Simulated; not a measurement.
# Si54O: results and run times by method

The system is a supercell of composition Si54O with a charge of +1 per cell. A run at the HSE06 level (55 atoms, 1×1×1 shifted k mesh) finished in 2.8 min, on 8 threads of an Intel Xeon Platinum 8375C (Ice Lake), building on an earlier run. Every run below took under five minutes.

Cell: 55 atoms, edges of 11.603 Å, angles of 60°, 20.08 Å³ per atom. Single points with forces, computed with an electronic-structure code. Settings: spin-polarised; total moment held. Hardware for each run: 8 threads of an Intel Xeon Platinum 8375C (Ice Lake).

| Method | Basis | k mesh | Gap (eV) | Largest force (eV/Å) | Net moment (μB) | Wall time | Notes |
| --- | --- | --- | --- | --- | --- | --- | --- |
| r²SCAN | PAW (an earlier set), 500 eV | 2×2×2 shifted | none | 0.480 | 1.00 | 97 s |  |
| HSE06 | PAW (an earlier set), 420 eV | 1×1×1 shifted | 0.29 | 0.473 | 1.00 | 2.8 min | started from an earlier run; also populations, field gradients and analysis of states |

No ratio is drawn from the two times, since the runs differ in settings. At one k point in this cell, the results of HSE06 may be off.

The HSE06 run was launched with `dft run input.yaml --threads 8 --pin off --max-ram 18841MiB --backend cpu --events-out ev --progress --plain --runs-dir out`.

Times are wall-clock times, each measured once on a shared host, where other jobs can slow it. The times of the program are those of a development build of December 2026. With spin, its times can include a search for a lower state. Gaps lie between the cell's highest filled and lowest empty level on the k mesh. The results hold for the settings shown, and need not be converged.
